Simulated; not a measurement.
# What PBE and CCSD(T) cost for InSn3

InSn3 has 4 atoms, and is taken here with a charge of +1 and with spin multiplicity 1. A run at the CCSD(T)/def2-SVP level (104 basis functions) finished in 20 s, on 4 threads of an Arm Neoverse V2, building on an earlier run. Every run below took under a minute.

Neighbour distances: Sn–Sn 2.80 to 3.22 Å, In–Sn 2.99 Å. Single points, run with an electronic-structure code. Settings: no search from other starts; core potential. Each one ran with 4 threads of an Arm Neoverse V2.

| Method | Basis | Energy (hartree) | Correlation energy (hartree) | HOMO–LUMO gap (eV) | Wall time | Notes |
| --- | --- | --- | --- | --- | --- | --- |
| PBE-D4 | def2-TZVP (200 functions) | −832.93258 | – | 0.50 | 2.2 s | started from an earlier run |
| r²SCAN-D4 | def2-TZVP (200 functions) | −833.21616 | – | 0.60 | 4.6 s | started from an earlier run |
| PBE0-D4 | def2-TZVP (200 functions) | −832.93109 | – | 1.58 | 3.7 s |  |
| CCSD(T) | def2-SVP (104 functions) | −829.50992 | −0.42248 | – | 20 s | 16 frozen orbitals; started from an earlier run |

No ratio to PBE-D4/def2-TZVP is drawn for r²SCAN-D4/def2-TZVP, PBE0-D4/def2-TZVP or CCSD(T)/def2-SVP, because of different settings or a start from an earlier run.

The CCSD(T)/def2-SVP run was launched with `dft run in.yaml --threads 4 --pin off --events-out ev --progress --plain --max-ram 4787MiB`.

Each time is the wall time of a single run on a shared host, where other jobs can slow it. The program was a development build of December 2026, and later builds may differ in speed. The results hold for the settings shown, and need not be converged.
